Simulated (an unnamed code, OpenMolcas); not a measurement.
# How long does CCSD(T) take for CH3FS?

CH3FS (SMILES FCS) has 6 atoms, and is taken here as neutral and with spin multiplicity 1. A run at the CCSD(T)/def2-TZVPP level (146 basis functions) took 14 s in the unnamed code, on 2 threads of an Arm Neoverse V1.

Neighbour distances: C–S 1.79 Å, C–F 1.37 Å, S–H 1.34 Å, C–H 1.09 Å. Single points, run with the unnamed code. Each run used 2 threads of an Arm Neoverse V1.

| Method | Basis | Energy (hartree) | Correlation energy (hartree) | HOMO–LUMO gap (eV) | Dipole (D) | Wall time | Notes |
| --- | --- | --- | --- | --- | --- | --- | --- |
| LDA | def2-TZVPP (146 functions) | −535.62355 | – | 5.55 | – | 0.65 s |  |
| BLYP-D4 | def2-TZVPP (146 functions) | −537.98414 | – | 5.46 | – | 1.1 s |  |
| B97M-V | def2-TZVPP (146 functions) | −537.86791 | – | 6.15 | – | 4.9 s |  |
| r²SCAN-D4 | def2-TZVPP (146 functions) | −537.91401 | – | 6.24 | 1.56 | 2.8 s | also forces |
| HSE06-D4 | def2-TZVPP (146 functions) | −537.71327 | – | 7.01 | – | 1.5 s |  |
| PBE0-D4 | def2-TZVPP (146 functions) | −537.72724 | – | 7.80 | – | 1.4 s |  |
| r²SCANh-D4 | def2-TZVPP (146 functions) | −537.90484 | – | 7.05 | – | 2.6 s |  |
| PBE-QIDH | def2-TZVPP (146 functions) | −537.62068 | – | – | – | 2.6 s | 7 frozen orbitals |
| MP2 | def2-QZVPP (274 functions) | −537.31465 | −0.65269 | – | – | 7.0 s | 7 frozen orbitals |
| RPA@PBE | def2-TZVPP (146 functions) | −537.57819 | −0.97202 | – | – | 2.1 s | 7 frozen orbitals |
| CCSD(T) | def2-TZVPP (146 functions) | −537.29775 | −0.65360 | – | – | 14 s | 7 frozen orbitals |

On like hardware and at like settings, PBE-QIDH/def2-TZVPP took about 2.4 times as long as BLYP-D4/def2-TZVPP, RPA@PBE/def2-TZVPP about 1.9 times and CCSD(T)/def2-TZVPP about 12 times. No ratio to BLYP-D4/def2-TZVPP is drawn for r²SCAN-D4/def2-TZVPP or MP2/def2-QZVPP, since the runs differ in settings.

Another geometry was used too. Neighbour distances: C–S 1.82 Å, C–F 1.36 Å, S–H 1.33 Å, C–H 1.09 Å. Single points, computed with OpenMolcas 26.06. Hardware for each run: 1 thread of an Arm Neoverse V2.

| Method | Basis | Energy (hartree) | Correlation energy (hartree) | HOMO–LUMO gap (eV) | Dipole (D) | Notes |
| --- | --- | --- | --- | --- | --- | --- |
| TPSS | pcseg-2 (136 functions) | −538.05026 | – | 5.67 | 1.40 | also forces |
| HF | def2-SVP (61 functions) | −536.33112 | – | 14.69 | 1.68 | also forces |
| PBE0 | def2-SVP (61 functions) | −537.41321 | – | 8.19 | 1.46 | also forces |
| MP2 | pc-2 (136 functions) | −537.22329 | −0.58240 | – | – | 7 frozen orbitals; RICD fitting; also forces |
| CCSD(T) | 3-21G (37 functions) | −534.12040 | −0.29234 | – | – | 7 frozen orbitals |

No ratio to TPSS/pcseg-2 is drawn for PBE0/def2-SVP, MP2/pc-2 or CCSD(T)/3-21G, since the runs differ in settings.

Neighbour distances at the start: C–S 1.82 Å, C–F 1.38 Å, S–H 1.36 Å, C–H 1.11 Å. Geometry optimisations, run with the unnamed code.

| Method | Basis | Energy (hartree) | Dipole (D) | Wall time | Hardware |
| --- | --- | --- | --- | --- | --- |
| PBE-D4 | def2-SVP (61 functions) | −537.37732 | 1.48 | 12 s | 1 thread, Intel Xeon at 2.5 GHz (Skylake/Cascade Lake) |
| r²SCAN-D4 | def2-SVP (61 functions) | −537.60142 | 1.60 | 38 s | 1 thread, Intel Xeon at 2.5 GHz (Skylake/Cascade Lake) |
| PBE0-D4 | def2-TZVP (117 functions) | −537.72583 | 1.60 | 13 s | 2 threads, Arm Neoverse V1 |

No ratio to PBE-D4/def2-SVP is drawn for r²SCAN-D4/def2-SVP or PBE0-D4/def2-TZVP, because of different hardware or settings or possibly different numbers of steps.

The CCSD(T)/def2-TZVPP run was launched with `dft run in.yaml --threads 2 --pin off --events-out ev --progress --plain --max-ram 4352MiB`.

Times are wall-clock times, each measured once on a shared host, where other jobs can slow it. The times of the unnamed code are those of a development build of December 2026. Unless noted, its times include a search for a lower state from other starts. The results hold for the settings shown, and need not be converged.
